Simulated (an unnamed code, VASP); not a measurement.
# How long does HSE06 take for CdBr2?

The system is a crystal of composition CdBr2. A run at the HSE06 level (6 atoms, 2×2×4 k mesh) took 36 s in the unnamed code, on 4 threads of an Arm Neoverse V1.

Cell: 6 atoms, space group P4_2/mnm, edges of 6.658, 6.658 and 4.082 Å, angles of 90°, 30.16 Å³ per atom. Single points with forces and stress, computed with the unnamed code. Settings: plane waves to 420 eV with PAW; no spin polarisation. Hardware for each run: 4 threads of an Arm Neoverse V1.
- PBE (4×4×4 mesh; also fields on a grid): 3.6 s; gap 1.51 eV, pressure 1.3 GPa, largest force 0.006 eV/Å
- HSE06 (2×2×4 mesh): 36 s; gap 2.72 eV, pressure 0.3 GPa, largest force 0.059 eV/Å

No ratio is drawn from the two times, since the runs differ in settings.

Starting cell: 6 atoms, space group P4_2/mnm, edges of 6.590, 6.590 and 4.047 Å, angles of 90°, 29.29 Å³ per atom. Relaxation of cell and atoms, run with VASP 6.6.1. Settings: plane waves to 550 eV with PAW (Br, Cd); a 4×4×6 k mesh; no spin polarisation. r²SCAN+rVV10 result: relaxed volume 29.60 Å³/atom, gap 2.05 eV.

r²SCAN+rVV10 includes a first relaxation with PBE.

The HSE06 run was launched with `dft run input.yaml --threads 4 --pin off --max-ram 4608MiB --backend cpu --events-out ev --progress --plain --runs-dir out`.

Each time is the wall time of a single run on a host shared with other jobs, which makes it rough. The unnamed code was a development build of December 2026, and later builds may differ in speed. Gaps are read on the k mesh, which can miss the band edges. The results hold for the settings shown, and need not be converged.
